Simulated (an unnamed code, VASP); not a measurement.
# What r²SCAN cost for Ta2N4S

The system is a periodic cell of composition Ta2N4S. A run at the r²SCAN level (7 atoms, 10×6×6 k mesh) finished in 2.2 min in the unnamed code, on 1 thread of an Intel Xeon at 2.5 GHz (Skylake/Cascade Lake).

Starting cell: 7 atoms, space group P-1, edges of 3.191, 5.334 and 5.561 Å, angles of 96.7°, 104.9° and 92.7°, 12.93 Å³ per atom. Relaxation of cell and atoms, run with VASP 6.6.1. Settings: plane waves to 600 eV with PAW (N, S, Ta_pv); a 10×6×6 k mesh; no spin polarisation; PBE. Result: relaxed volume 12.86 Å³/atom, no gap.

Another cell: 7 atoms, space group P-1, edges of 3.201, 5.334 and 5.545 Å, angles of 97.2°, 105.8° and 93°, 12.86 Å³ per atom. Single point with forces and stress, run with the unnamed code. Settings: plane waves to 500 eV with PAW; a 10×6×6 k mesh; no spin polarisation. r²SCAN took 2.2 min on 1 thread of an Intel Xeon at 2.5 GHz (Skylake/Cascade Lake). Result: no gap, pressure −3.5 GPa, largest force 0.347 eV/Å.

The r²SCAN run was launched with `dft run input.yaml --threads 1 --pin off --max-ram 2560MiB --backend cpu --events-out ev --progress --plain --runs-dir out`.

Times are wall-clock times, each measured once on a shared host, where other jobs can slow it. The unnamed code was a development build of December 2026, and later builds may differ in speed. The results hold for the settings shown, and need not be converged.
